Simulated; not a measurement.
CaAu4 at 9 levels of theory: results, times and hardware

CaAu4 has 5 atoms, and is taken here with a charge of +1 and with spin multiplicity 2. A run at the RPA@PBE/def2-TZVP level (196 basis functions) needed 20 s, on 4 threads of an Arm Neoverse V1, building on an earlier run. Every run below took under a minute.

Neighbour distances: Au–Au 2.64 to 2.72 Å, Ca–Au 2.91 to 2.94 Å. Single points, computed with an electronic-structure code. Settings: unrestricted; core potential. Each run used 4 threads of an Arm Neoverse V1.

Method     Basis                        Energy (hartree)  Correlation energy (hartree)  Wall time  Notes
PBE-D4     def2-TZVP (196 functions)    −1220.43928       –                             8.0 s      no search from other starts; started from an earlier run; also forces
r²SCAN-D4  def2-TZVP (196 functions)    −1220.68234       –                             17 s       no search from other starts; started from an earlier run
HF         def2-TZVP (196 functions)    −1215.86154       –                             6.5 s      no search from other starts; started from an earlier run
BHLYP-D4   def2-TZVP (196 functions)    −1219.93649       –                             14 s       no search from other starts; started from an earlier run
PBE0-D4    def2-TZVP (196 functions)    −1220.28148       –                             14 s       no search from other starts; started from an earlier run
ωB97M-V    def2-mTZVPP (172 functions)  −1220.06081       –                             53 s
PBE-QIDH   def2-TZVP (196 functions)    −1219.41011       –                             21 s       5 frozen orbitals; no search from other starts; started from an earlier run
MP2        def2-TZVP (196 functions)    −1217.79429       −1.93275                      11 s       5 frozen orbitals; no search from other starts; started from an earlier run
RPA@PBE    def2-TZVP (196 functions)    −1218.23050       −2.48836                      20 s       5 frozen orbitals; no search from other starts; started from an earlier run

No ratio to PBE-D4/def2-TZVP is drawn for the higher levels, since the runs differ in settings.

The RPA@PBE/def2-TZVP run was launched with:
    dft run in.yaml --threads 4 --pin off --events-out ev --progress --plain --max-ram 4787MiB

Each time is the wall time of a single run on a shared host, where other jobs can slow it. The program was a development build of December 2026, and later builds may differ in speed. Unless noted, its times include a search for a lower state from other starts. The results hold for the settings shown, and need not be converged.
